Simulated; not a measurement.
# How long does PBE0 take for In10N9H26?

In10N9H26 has 45 atoms, and is taken here with a charge of −1 and with spin multiplicity 3, which need not be its ground state. A run at the PBE0-D4/def2-SVP level (516 basis functions) took 17 s, on one NVIDIA H100 GPU and 2 threads of an AMD EPYC 7R13 (Zen 3).

Neighbour distances: In–In 3.42 to 3.54 Å, In–N 2.13 to 2.28 Å, In–H 1.74 to 1.75 Å, N–H 1.02 to 1.03 Å. Single points, computed with an electronic-structure code. Settings: def2-SVP (516 functions); unrestricted; no search from other starts; density fitting; core potential. Hardware for each run: one NVIDIA H100 GPU and 2 threads of an AMD EPYC 7R13 (Zen 3).
- PBE-D4 (started from an earlier run): 9.1 s; energy −2408.99413 hartree
- PBE0-D4: 17 s; energy −2409.01386 hartree

No cost ratio is given, since the runs differ in settings. The highest filled level lies above zero in at least one run, where the extra charge is then held only by the finite basis.

The PBE0-D4 run was launched with `dft run in.yaml --threads 2 --pin off --events-out ev --progress --plain --max-ram 31744MiB --backend cuda --devices 0, --max-vram 18GiB`.

Times are wall-clock times, each measured once on a host shared with other jobs, which makes it rough. Other jobs may have used the GPU too. The program was a development build of December 2026, and later builds may differ in speed. Results belong to these settings; their convergence is not shown here.
